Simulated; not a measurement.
What PBE and CCSD(T) cost for C2H3FSi

C2H3FSi has 7 atoms, and is taken here as neutral and with spin multiplicity 1. A run at the CCSD(T)/def2-TZVPP level (177 basis functions) finished in 39 s, on 2 threads of an Arm Neoverse V2.

Neighbour distances include: Si–C 1.89 Å, C–F 1.36 Å, C–C 1.34 Å, Si–H 1.52 Å. Single points, run with an electronic-structure code. Settings: def2-TZVPP (177 functions). Each run used 2 threads of an Arm Neoverse V2.

Method     Energy (hartree)  Correlation energy (hartree)  HOMO–LUMO gap (eV)  Wall time  Notes
PBE-D4     −466.99736        –                             –                   1.8 s
r²SCAN-D4  −467.21840        –                             –                   3.6 s
B3LYP-D4   −467.37255        –                             –                   2.4 s
PBE0-D4    −467.02599        –                             3.72                2.4 s
ωB97M-V    −467.26155        –                             –                   7.0 s
CCSD(T)    −466.56831        −0.72568                      –                   39 s       8 frozen orbitals

With matching settings and hardware, r²SCAN-D4 took about 2.0 times as long as PBE-D4, ωB97M-V about 4.0 times and CCSD(T) about 22 times.

The CCSD(T) run was launched with:
    dft run in.yaml --threads 2 --pin off --events-out ev --progress --plain --max-ram 4352MiB

Each time is the wall time of a single run on a shared host, where other jobs can slow it. The times of the program are those of a development build of December 2026. Unless noted, its times include a search for a lower state from other starts. The results hold for the settings shown, and need not be converged.
